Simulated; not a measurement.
# C4H7FO: results and run times by method

C4H7FO (SMILES CC(O)=C(C)F) has 13 atoms, and is taken here as neutral and with spin multiplicity 1. A run at the CCSD(T)/def2-SVP level (119 basis functions) needed 17 s, on 2 threads of an Intel Xeon at 2.7 GHz.

Neighbour distances include: C–F 1.35 Å, C–O 1.37 Å, C–C 1.34 to 1.50 Å, O–H 0.96 Å. Single points, run with an electronic-structure code. Each run used 2 threads of an Intel Xeon at 2.7 GHz.

| Method | Basis | Energy (hartree) | Correlation energy (hartree) | Wall time | Notes |
| --- | --- | --- | --- | --- | --- |
| MP2 | def2-TZVPP (284 functions) | −331.11063 | −1.15630 | 8.1 s | 6 frozen orbitals |
| CCSD(T) | def2-SVP (119 functions) | −330.56008 | −0.99773 | 17 s | 6 frozen orbitals |

No ratio is drawn from the two times, since the runs differ in settings.

Another geometry was used too. Neighbour distances include: C–F 1.37 Å, C–O 1.38 Å, C–C 1.33 to 1.50 Å, O–H 0.96 Å. Single point, run with an electronic-structure code. Settings: def2-SVP (119 functions); no search from other starts. r²SCAN-D4 took 1.5 s on 2 threads of an Intel Xeon at 2.7 GHz. Result: energy −331.25640 hartree, HOMO–LUMO gap 5.49 eV.

The CCSD(T)/def2-SVP run was launched with `dft run input.yaml --threads 2 --pin off --max-ram 5220MiB --events-out events.jsonl --progress --plain --runs-dir runs`.

Each time is the wall time of a single run on a host shared with other jobs, which makes it rough. The times of the program are those of a development build of December 2026. Unless noted, its times include a search for a lower state from other starts. Results belong to these settings; their convergence is not shown here.
